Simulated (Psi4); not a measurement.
# CH4As: results and run times by method

CH4As (SMILES [CH2][AsH2]) has 6 atoms, and is taken here as neutral and with spin multiplicity 2. A run at the MP2/cc-pVQZ level (243 basis functions) needed 20 s in Psi4, on 1 thread of an Intel Xeon Platinum 8488C (Sapphire Rapids). Every run below took under a minute.

Neighbour distances: C–As 1.88 Å, As–H 1.50 Å, C–H 1.08 Å. Single points, run with Psi4 1.11. Settings: unrestricted.
- BLYP (def2-TZVP, 103 functions; also forces): 41 s on 1 thread of an Intel Xeon Platinum 8375C (Ice Lake); energy −2276.34300 hartree, dipole 0.14 D
- TPSS (STO-3G, 27 functions; also forces): 32 s on 1 thread of an Intel Xeon Platinum 8375C (Ice Lake); energy −2250.52723 hartree, dipole 0.49 D
- HF (STO-3G, 27 functions; also forces): 1.7 s on 1 thread of an Intel Xeon 6975P-C (Granite Rapids); energy −2248.95837 hartree, dipole 0.63 D
- B3LYP (6-31G*, 58 functions; Cartesian functions; also forces): 20 s on 1 thread of an Intel Xeon Platinum 8375C (Ice Lake); energy −2276.06164 hartree, dipole 0.44 D
- PBE0 (def2-SVP, 66 functions; also forces): 28 s on 1 thread of an Intel Xeon Platinum 8259CL (Cascade Lake); energy −2275.67713 hartree, dipole 0.29 D
- MP2 (cc-pVQZ, 243 functions; 10 frozen orbitals; density fitting; density fitting for correlation): 20 s on 1 thread of an Intel Xeon Platinum 8488C (Sapphire Rapids); energy −2274.84633 hartree, correlation energy −0.44846 hartree

No ratio to BLYP/def2-TZVP is drawn for the higher levels, since the runs differ in hardware or settings.

The MP2/cc-pVQZ run was launched with `python run.py`.

Each time is the wall time of a single run on a host shared with other jobs, which makes it rough. The results hold for the settings shown, and need not be converged.
